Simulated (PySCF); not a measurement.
# How long does CCSD(T) take for PNH4?

PNH4 has 6 atoms, and is taken here with a charge of −1 and with spin multiplicity 2. A run at the CCSD(T)/ma-def2-TZVP level (100 basis functions) needed 88 s in PySCF, on 1 thread of an AMD EPYC 7B13 (Zen 3). Every run below took under five minutes.

Neighbour distances: P–N 1.57 Å, P–H 1.41 to 1.44 Å, N–H 1.02 Å. Single points, run with PySCF 2.14.0 (with in-house routines). Settings: ma-def2-TZVP (100 functions); unrestricted. Each run used 1 thread of an AMD EPYC 7B13 (Zen 3).
- HF (density fitting): 0.61 s; energy −397.46074 hartree
- CAM-B3LYP-D3(BJ) (density fitting): 3.6 s; energy −398.45354 hartree
- MP2 (6 frozen orbitals): 2.8 s; energy −397.83695 hartree, correlation energy −0.37630 hartree
- CCSD(T) (6 frozen orbitals): 88 s; energy −397.88098 hartree, correlation energy −0.42033 hartree

No ratio to HF is drawn for CAM-B3LYP-D3(BJ), MP2 or CCSD(T), because of different settings or a very short run. The highest filled level lies above zero in at least one run, where the extra charge is then held only by the finite basis. MP2 gives 90 % of the correlation energy of CCSD(T).

Each time is the wall time of a single run on a host shared with other jobs, which makes it rough. The results hold for the settings shown, and need not be converged.
